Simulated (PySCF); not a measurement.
# The cost of calculations on C8H12ClF

C8H12ClF (SMILES CC1CCCC(Cl)C1=CF) has 22 atoms, and is taken here as neutral and with spin multiplicity 1. An NMR calculation at the B97-2/pcSseg-1 level (237 basis functions) needed 46 s in PySCF, on 1 thread of an Arm Neoverse V2.

Neighbour distances: C–Cl 1.80 Å, C–F 1.35 Å, C–C 1.32 to 1.54 Å, C–H 1.08 to 1.10 Å. NMR calculations, computed with PySCF 2.14.0 (with in-house routines). Settings: density fitting. Each one ran with 1 thread of an Arm Neoverse V2.
- OPBE (cc-pVDZ, 204 functions): 56 s; mean C shielding 138.2 ppm, mean H shielding 29.38 ppm, HOMO–LUMO gap 5.04 eV
- B97-2 (pcSseg-1, 237 functions; continuum solvent, acetonitrile): 46 s; mean C shielding 124.0 ppm, mean H shielding 29.39 ppm, HOMO–LUMO gap 6.87 eV

No ratio is drawn from the two times, since the runs differ in settings.

Times are wall-clock times, each measured once on a host shared with other jobs, which makes it rough. Results belong to these settings; their convergence is not shown here.
